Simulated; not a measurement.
# GeNH3Cl3F at 2 levels of theory: results, times and hardware

GeNH3Cl3F has 9 atoms, and is taken here as neutral and with spin multiplicity 1. A geometry optimisation at the PBE0-D4/def2-SVP level (129 basis functions) needed 32 s, on 4 threads of an Arm Neoverse V2. Every run below took under a minute.

Neighbour distances at the start: Ge–Cl 2.13 to 2.15 Å, Ge–N 1.87 Å, F–H 0.93 Å, N–H 1.02 Å. No bond of normal length joins GeNH2Cl3 and HF, which come within 2.26 Å. Geometry optimisation, run with an electronic-structure code. Settings: def2-SVP (129 functions). PBE0-D4 took 32 s on 4 threads of an Arm Neoverse V2. Result: energy −3612.48328 hartree, dipole 3.87 D.

Neighbour distances at the start: Ge–Cl 2.13 to 2.15 Å, Ge–N 1.86 Å, F–H 0.91 Å, N–H 1.00 Å. No bond of normal length joins GeNH2Cl3 and HF, which come within 2.26 Å. Geometry optimisation, computed with an electronic-structure code. Settings: def2-SVP (129 functions). HF took 32 s on 2 threads of an Intel Xeon 6975P-C (Granite Rapids). Result: energy −3608.84012 hartree, dipole 3.71 D.

The PBE0-D4 run was launched with `dft run input.yaml --threads 4 --pin off --max-ram 5120MiB --backend cpu --events-out ev --progress --plain --runs-dir out`.

Each time is the wall time of a single run on a shared host, where other jobs can slow it. The program was a development build of December 2026, and later builds may differ in speed. Unless noted, its times include a search for a lower state from other starts. Results belong to these settings; their convergence is not shown here.
